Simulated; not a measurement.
# C4H12Si2 at 2 levels of theory: results, times and hardware

C4H12Si2 (SMILES CC1CC([SiH3])[SiH2]1) has 18 atoms, and is taken here as neutral and with spin multiplicity 1. A run at the r²SCAN-D4/def2-SVP level (152 basis functions) finished in 2.3 s, on 4 threads of an Arm Neoverse V1. Every run below took under ten seconds.

Neighbour distances: Si–C 1.89 to 1.92 Å, C–C 1.52 to 1.55 Å, Si–H 1.46 to 1.47 Å, C–H 1.09 Å. Single points, run with an electronic-structure code. Each run used 4 threads of an Arm Neoverse V1.

| Method | Basis | Energy (hartree) | Wall time | Notes |
| --- | --- | --- | --- | --- |
| r²SCAN-D4 | def2-SVP (152 functions) | −738.15208 | 2.3 s | no search from other starts |
| HF | STO-3G (50 functions) | −727.83718 | 0.20 s |  |

No ratio is drawn from the two times, since the runs differ in settings.

The r²SCAN-D4/def2-SVP run was launched with `dft run input.yaml --threads 4 --pin off --max-ram 7830MiB --events-out events.jsonl --progress --plain --runs-dir runs`.

Times are wall-clock times, each measured once on a shared host, where other jobs can slow it. The times of the program are those of a development build of December 2026. Unless noted, its times include a search for a lower state from other starts. Results belong to these settings; their convergence is not shown here.
